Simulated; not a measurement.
# Be2Br2: results and run times by method

Be2Br2 has 4 atoms, and is taken here with a charge of +1 and with spin multiplicity 2. A run at the CCSD(T)/def2-TZVPP level (134 basis functions) took 1.9 min, on 4 threads of an Intel Xeon at 2.5 GHz, building on an earlier run. Every run below took under five minutes.

Neighbour distances: Be–Br 1.91 to 2.18 Å. Single points, run with an electronic-structure code. Settings: unrestricted; no search from other starts. Each run used 4 threads of an Intel Xeon at 2.5 GHz.

| Method | Basis | Energy (hartree) | Correlation energy (hartree) | Wall time | Notes |
| --- | --- | --- | --- | --- | --- |
| BLYP-D4 | def2-TZVP (134 functions) | −5177.63939 | – | 4.5 s | started from an earlier run |
| PBE-D4 | def2-TZVP (134 functions) | −5176.75431 | – | 4.5 s | started from an earlier run; also forces |
| r²SCAN-D4 | def2-TZVP (134 functions) | −5177.54486 | – | 8.5 s | started from an earlier run |
| HF | STO-3G (46 functions) | −5118.16589 | – | 2.1 s |  |
| PBE0-D4 | def2-TZVP (134 functions) | −5176.94553 | – | 9.0 s | started from an earlier run |
| r²SCAN0-D4 | def2-TZVP (134 functions) | −5177.54329 | – | 13 s | started from an earlier run |
| r²SCANh-D4 | def2-TZVP (134 functions) | −5177.54392 | – | 9.5 s | started from an earlier run |
| B2PLYP | def2-TZVP (134 functions) | −5176.80507 | – | 8.6 s | 18 frozen orbitals; started from an earlier run |
| MP2 | def2-TZVP (134 functions) | −5174.58906 | −0.64191 | 6.5 s | 18 frozen orbitals; started from an earlier run |
| RPA@PBE | def2-TZVP (134 functions) | −5174.92343 | −1.01608 | 8.0 s | 18 frozen orbitals; started from an earlier run |
| CCSD(T) | def2-TZVPP (134 functions) | −5174.62999 | −0.68284 | 1.9 min | 18 frozen orbitals; started from an earlier run |

No ratio to PBE-D4/def2-TZVP is drawn for the higher levels, since the runs differ in settings.

The CCSD(T)/def2-TZVPP run was launched with `dft run in.yaml --threads 4 --pin off --events-out ev --progress --plain --max-ram 3916MiB`.

Each time is the wall time of a single run on a host shared with other jobs, which makes it rough. The times of the program are those of a development build of December 2026. The results hold for the settings shown, and need not be converged.
